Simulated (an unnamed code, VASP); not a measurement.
# How long does r²SCAN take for Ti2AgSb3?

The system is a crystal of composition Ti2AgSb3. A relaxation of cell and atoms at the r²SCAN+rVV10 level (6 atoms, 6×6×4 k mesh) needed 44 min in VASP, with 1 MPI rank on an AMD EPYC (Zen 5).

Starting cell: 6 atoms, space group P-4m2, edges of 3.857, 3.857 and 8.186 Å, angles of 90°, 20.29 Å³ per atom. Relaxation of cell and atoms, run with VASP 6.6.1. Settings: plane waves to 550 eV with PAW (Ag, Sb, Ti_sv); a 6×6×4 k mesh; no spin polarisation. r²SCAN+rVV10 took 44 min with 1 MPI rank on an AMD EPYC (Zen 5). Result: relaxed volume 20.85 Å³/atom, no gap.

The time of r²SCAN+rVV10 includes a first relaxation with PBE, which took 9.8 min.

Starting cell: 6 atoms, space group P-4m2, edges of 4.146, 4.146 and 9.094 Å, angles of 90°, 26.05 Å³ per atom. Relaxation of cell and atoms, run with the unnamed code. Settings: plane waves to 420 eV with PAW; a 6×6×2 k mesh; no spin polarisation; PBEsol. Result: relaxed volume 20.29 Å³/atom, no gap.

Each step of the r²SCAN+rVV10 run was launched with `mpirun -np 1 vasp_std > vasp.out`.

Times are wall-clock times, each measured once on a shared host, where other jobs can slow it. Results belong to these settings; their convergence is not shown here.
